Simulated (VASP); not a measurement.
# What PBE and r²SCAN cost for Si4Se3

The system is a crystal of composition Si4Se3. A run at the r²SCAN level (7 atoms, 6×6×6 k mesh) needed 8.5 min in VASP, with 1 MPI rank on an AMD EPYC (Zen 5).

Cell: 7 atoms, space group I4mm, edges of 6.288 Å, angles of 112.5°, 112.5° and 103.5°, 27.13 Å³ per atom. Single points with forces and stress, run with VASP 6.6.1. Settings: a 6×6×6 k mesh; no spin polarisation.

| Method | Basis | Gap (eV) | Pressure (GPa) | Largest force (eV/Å) | Wall time | Hardware |
| --- | --- | --- | --- | --- | --- | --- |
| PBE | PAW (Se, Si), 520 eV | none | 0.0 | 0.016 | 96 s | 1 MPI rank, AMD EPYC 9R45 (Zen 5) |
| r²SCAN | PAW (Se, Si), 550 eV | none | −1.2 | 0.214 | 8.5 min | 1 MPI rank, AMD EPYC (Zen 5) |

No cost ratio is given, since the runs differ in hardware and settings. The time of r²SCAN includes a first step with PBE, which took 2.0 min.

Each step of the r²SCAN run was launched with `mpirun -np 1 vasp_std > vasp.out`.

Each time is the wall time of a single run on a host shared with other jobs, which makes it rough. The results hold for the settings shown, and need not be converged.
